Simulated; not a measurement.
# How long does r²SCAN take for CH2FGaSe?

CH2FGaSe has 6 atoms, and is taken here as neutral and with spin multiplicity 1. A run at the r²SCAN-D4/def2-SVP level (102 basis functions) needed 2.4 s, on 2 threads of an Arm Neoverse V1. Every run below took under ten seconds.

Neighbour distances: C–Se 1.74 Å, Ga–F 1.81 Å, C–H 1.08 Å. No bond of normal length joins CH2Se and GaF, which come within 2.84 Å. Single points, run with an electronic-structure code. Hardware for each run: 2 threads of an Arm Neoverse V1.

| Method | Basis | Energy (hartree) | Wall time | Notes |
| --- | --- | --- | --- | --- |
| r²SCAN-D4 | def2-SVP (102 functions) | −4464.83553 | 2.4 s | no search from other starts |
| HF | STO-3G (48 functions) | −4410.91572 | 1.8 s |  |

No ratio is drawn from the two times, since the runs differ in settings.

The r²SCAN-D4/def2-SVP run was launched with `dft run input.yaml --threads 2 --pin off --max-ram 4350MiB --events-out events.jsonl --progress --plain --runs-dir runs`.

Times are wall-clock times, each measured once on a shared host, where other jobs can slow it. The program was a development build of December 2026, and later builds may differ in speed. Unless noted, its times include a search for a lower state from other starts. The results hold for the settings shown, and need not be converged.
